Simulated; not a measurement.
# The cost of calculations on YbRu3B2

The system is a crystal of composition YbRu3B2. A run at the r²SCAN level (6 atoms, 8×8×10 k mesh) finished in 4.0 min, on 1 thread of an Intel Xeon at 2.5 GHz (Skylake/Cascade Lake). Every run below took under ten minutes.

Cell: 6 atoms, space group Cmmm, edges of 5.716, 5.716 and 3.352 Å, angles of 90°, 90° and 129.8°, 14.03 Å³ per atom. Single points with forces and stress, run with an electronic-structure code. Settings: an 8×8×10 k mesh; no spin polarisation. Each run used 1 thread of an Intel Xeon at 2.5 GHz (Skylake/Cascade Lake).

| Method | Basis | Gap (eV) | Pressure (GPa) | Largest force (eV/Å) | Wall time | Notes |
| --- | --- | --- | --- | --- | --- | --- |
| PBE | PAW, 420 eV | none | 0.0 | 0.000 | 5.2 min | also bands on a path, DOS, Bader charges, populations and fields on a grid |
| r²SCAN | PAW, 500 eV | none | −3.2 | 0.047 | 4.0 min |  |

No cost ratio is given, since the runs differ in settings.

The r²SCAN run was launched with `dft run input.yaml --threads 1 --pin off --max-ram 2560MiB --backend cpu --events-out ev --progress --plain --runs-dir out`.

Times are wall-clock times, each measured once on a host shared with other jobs, which makes it rough. The times of the program are those of a development build of December 2026. Results belong to these settings; their convergence is not shown here.
